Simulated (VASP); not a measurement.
HoP at 2 levels of theory: results, times and hardware

The system is a crystal of composition HoP. A run at the r²SCAN level (2 atoms, 11×11×11 k mesh) finished in 30 min in VASP, with 1 MPI rank on an Intel Xeon Platinum 8488C (Sapphire Rapids).

Cell: 2 atoms, space group Fm-3m, edges of 3.978 Å, angles of 60°, 22.26 Å³ per atom. Single points with populations, run with VASP 6.6.1. Settings: spin-polarised. Hardware for each run: 1 MPI rank on an Intel Xeon Platinum 8488C (Sapphire Rapids).

Method  Basis                k mesh    Gap (eV)  Pressure (GPa)  Net moment (μB)  Wall time  Notes
PBE     PAW (Ho, P), 600 eV  7×7×7     none      1.5             3.95             2.5 min    also fields on a grid
r²SCAN  PAW (Ho, P), 800 eV  11×11×11  none      0.7             3.99             30 min     also field gradients

No ratio is drawn from the two times, since the runs differ in settings. The time of r²SCAN includes a first step with PBE, which took 15 min.

Each step of the r²SCAN run was launched with:
    mpirun -np 1 vasp_std > vasp.out

Times are wall-clock times, each measured once on a shared host, where other jobs can slow it. Some runs may not have reached the lowest state. The results hold for the settings shown, and need not be converged.
